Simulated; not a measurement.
C3H8OSSi: results and run times by method

C3H8OSSi (SMILES [SiH3]C1OCC1S) has 14 atoms, and is taken here as neutral and with spin multiplicity 1. A run at the r²SCAN-D4/def2-SVP level (132 basis functions) finished in 1.4 s, on 2 threads of an Intel Xeon 6975P-C (Granite Rapids). Every run below took under ten seconds.

Neighbour distances include: C–S 1.82 Å, Si–C 1.90 Å, C–O 1.42 to 1.45 Å, C–C 1.53 Å. Single points, computed with an electronic-structure code. Each one ran with 2 threads of an Intel Xeon 6975P-C (Granite Rapids).

Method     Basis                     Energy (hartree)  HOMO–LUMO gap (eV)  Wall time  Notes
r²SCAN-D4  def2-SVP (132 functions)  −881.45407        5.73                1.4 s      no search from other starts
HF         STO-3G (46 functions)     −869.48043        –                   0.22 s

No ratio is drawn from the two times, since the runs differ in settings.

The r²SCAN-D4/def2-SVP run was launched with:
    dft run input.yaml --threads 2 --pin off --max-ram 5220MiB --events-out events.jsonl --progress --plain --runs-dir runs

Times are wall-clock times, each measured once on a host shared with other jobs, which makes it rough. The times of the program are those of a development build of December 2026. Unless noted, its times include a search for a lower state from other starts. Results belong to these settings; their convergence is not shown here.
